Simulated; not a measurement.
What HF and r²SCAN cost for GaSiH2BrClF

GaSiH2BrClF (SMILES [F][GaH-]([Br])[SiH+]Cl) has 7 atoms, and is taken here as neutral and with spin multiplicity 1. A run at the r²SCAN-D4/def2-SVP level (124 basis functions) needed 1.4 s, on 2 threads of an Intel Xeon 6975P-C (Granite Rapids). Every run below took under ten seconds.

Neighbour distances include: Ga–Br 2.27 Å, Ga–Si 2.53 Å, Ga–F 1.80 Å, Si–Cl 2.00 Å. Single points, run with an electronic-structure code. Each run used 2 threads of an Intel Xeon 6975P-C (Granite Rapids).

Method     Basis                     Energy (hartree)  HOMO–LUMO gap (eV)  Wall time  Notes
r²SCAN-D4  def2-SVP (124 functions)  −5348.85731       2.29                1.4 s      no search from other starts
HF         STO-3G (61 functions)     −5284.98722       –                   0.38 s

No ratio is drawn from the two times, since the runs differ in settings.

The r²SCAN-D4/def2-SVP run was launched with:
    dft run input.yaml --threads 2 --pin off --max-ram 4350MiB --events-out events.jsonl --progress --plain --runs-dir runs

Times are wall-clock times, each measured once on a shared host, where other jobs can slow it. The times of the program are those of a development build of December 2026. Unless noted, its times include a search for a lower state from other starts. Results belong to these settings; their convergence is not shown here.
